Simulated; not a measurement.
GePNH2O at 3 levels of theory: results, times and hardware

GePNH2O has 6 atoms, and is taken here as neutral and with spin multiplicity 1. A run at the CCSD(T)/def2-TZVP level (159 basis functions) took 48 s, on 2 threads of an Arm Neoverse V2. Every run below took under a minute.

Neighbour distances include: Ge–P 2.78 Å, Ge–O 2.08 Å, Ge–N 2.10 Å, P–O 1.56 Å. Single points, run with an electronic-structure code. Hardware for each run: 2 threads of an Arm Neoverse V2.

Method   Basis                       Energy (hartree)  Correlation energy (hartree)  HOMO–LUMO gap (eV)  Dipole (D)  Wall time  Notes
PBE0     def2-TZVPD (192 functions)  −2549.10320       –                             4.36                2.54        6.9 s      also forces
CCSD(T)  def2-TZVP (159 functions)   −2547.54033       −0.86439                      –                   –           48 s       16 frozen orbitals

No cost ratio is given, since the runs differ in settings.

Another geometry was used too. Neighbour distances include: Ge–P 2.76 Å, Ge–O 2.10 Å, Ge–N 2.08 Å, P–O 1.53 Å. Single point, computed with an electronic-structure code. Settings: def2-SVP (88 functions); no search from other starts. r²SCAN-D4 took 1.5 s on 2 threads of an Arm Neoverse V2. Result: energy −2548.98688 hartree.

The CCSD(T)/def2-TZVP run was launched with:
    dft run input.yaml --threads 2 --pin off --max-ram 4350MiB --events-out events.jsonl --progress --plain --runs-dir runs

Each time is the wall time of a single run on a host shared with other jobs, which makes it rough. The times of the program are those of a development build of December 2026. Unless noted, its times include a search for a lower state from other starts. The results hold for the settings shown, and need not be converged.
